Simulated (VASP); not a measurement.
# What PBE and r²SCAN cost for CeSb

The system is a crystal of composition CeSb. A run at the r²SCAN level (2 atoms, 7×7×9 k mesh) needed 3.1 min in VASP, with 1 MPI rank on an Intel Xeon.

Cell: 2 atoms, space group P4/mmm, edges of 4.072, 4.072 and 3.379 Å, angles of 90°, 28.01 Å³ per atom. Single points with forces and stress, computed with VASP 6.6.1.

| Method | Basis | k mesh | Gap (eV) | Pressure (GPa) | Net moment (μB) | Wall time | Hardware | Notes |
| --- | --- | --- | --- | --- | --- | --- | --- | --- |
| PBE | PAW (Ce, Sb), 520 eV | 7×7×8 | none | 0.3 | 1.07 | 1.8 min | 1 MPI rank, Intel Xeon Platinum 8488C (Sapphire Rapids) | spin-polarised; also populations |
| r²SCAN | PAW (Ce, Sb), 800 eV | 7×7×9 | none | −0.2 | – | 3.1 min | 1 MPI rank, Intel Xeon | no spin polarisation |

No cost ratio is given, since the runs differ in hardware and settings. The time of r²SCAN includes a first step with PBE, which took 53 s.

Each step of the r²SCAN run was launched with `mpirun -np 1 vasp_std > vasp.out`.

Times are wall-clock times, each measured once on a shared host, where other jobs can slow it. Some runs may not have reached the lowest state. Results belong to these settings; their convergence is not shown here.
